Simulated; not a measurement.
# Timings for MoBr3: PBE and r²SCAN

The system is a periodic cell of composition MoBr3. A run at the r²SCAN level (8 atoms, 6×4×4 k mesh) needed 90 s, on 1 thread of an AMD EPYC 9R45 (Zen 5), building on an earlier run.

Cell: 8 atoms, edges of 6.128, 7.526 and 7.560 Å, angles of 60.3°, 89.7° and 89.6°, 37.86 Å³ per atom. Single points with populations, run with an electronic-structure code. Settings: spin-polarised. Each one ran with 1 thread of an AMD EPYC 9R45 (Zen 5).
- PBE (plane waves to 420 eV with PAW; 2×2×2 mesh; also forces and stress): 5.4 s; gap 1.37 eV, pressure 0.1 GPa, largest force 0.180 eV/Å
- r²SCAN (plane waves to 500 eV with PAW; 6×4×4 mesh; started from an earlier run; also analysis of states): 90 s; gap 2.05 eV

No ratio is drawn from the two times, since the runs differ in settings.

The r²SCAN run was launched with `dft run input.yaml --threads 1 --pin off --max-ram 2560MiB --backend cpu --events-out ev --progress --plain --runs-dir out`.

Each time is the wall time of a single run on a shared host, where other jobs can slow it. The times of the program are those of a development build of December 2026. With spin, its times can include a search for a lower state. Gaps are read on the k mesh, which can miss the band edges. Some runs may not have reached the lowest state. Results belong to these settings; their convergence is not shown here.
